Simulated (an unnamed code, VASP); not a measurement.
# CuPb: results and run times by method

The system is a crystal of composition CuPb. A relaxation of cell and atoms at the r²SCAN level (2 atoms, 12×12×12 k mesh) finished in 72 s in the unnamed code, on 1 thread of an Arm Neoverse V1.

Starting cell: 2 atoms, space group Pm-3m, edges of 3.580 Å, angles of 90°, 22.94 Å³ per atom. Relaxation of cell and atoms, computed with the unnamed code. Settings: plane waves to 500 eV with PAW; a 12×12×12 k mesh; no spin polarisation. r²SCAN took 72 s on 1 thread of an Arm Neoverse V1. Result: relaxed volume 20.43 Å³/atom, no gap.

Another cell: 2 atoms, space group Pm-3m, edges of 3.611 Å, angles of 90°, 23.55 Å³ per atom. Single point, computed with VASP 6.6.1. Settings: plane waves to 600 eV with PAW (Cu, Pb_d); a 6×6×6 k mesh; no spin polarisation. PBE result: no gap, pressure −4.4 GPa.

The r²SCAN run was launched with `dft run input.yaml --threads 1 --pin off --max-ram 2560MiB --backend cpu --events-out ev --progress --plain --runs-dir out`.

Each time is the wall time of a single run on a shared host, where other jobs can slow it. The times of the unnamed code are those of a development build of December 2026. Results belong to these settings; their convergence is not shown here.
